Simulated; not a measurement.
# How long does r²SCAN take for Cu27CH4O?

The system is a slab of composition Cu27CH4O. A run at the r²SCAN+rVV10 level (33 atoms, 4×4×1 k mesh) took 96 s, on 8 threads of an Intel Xeon 6975P-C (Granite Rapids).

Cell: 33 atoms, edges of 7.658, 7.658 and 20.110 Å, angles of 90°. Single points with forces, run with an electronic-structure code. Settings: a 4×4×1 k mesh; no spin polarisation. Each one ran with 8 threads of an Intel Xeon 6975P-C (Granite Rapids).
- LDA (plane waves to 420 eV with PAW): 38 s; no gap, largest force 0.742 eV/Å
- PBEsol (plane waves to 420 eV with PAW): 41 s; no gap, largest force 0.428 eV/Å
- r²SCAN+rVV10 (plane waves to 500 eV with PAW): 96 s; no gap, largest force 0.419 eV/Å

No ratio to LDA is drawn for r²SCAN+rVV10, since the runs differ in settings.

The r²SCAN+rVV10 run was launched with `dft run input.yaml --threads 8 --pin off --max-ram 15360MiB --backend cpu --events-out ev --progress --plain --runs-dir out`.

Times are wall-clock times, each measured once on a shared host, where other jobs can slow it. The program was a development build of December 2026, and later builds may differ in speed. Results belong to these settings; their convergence is not shown here.
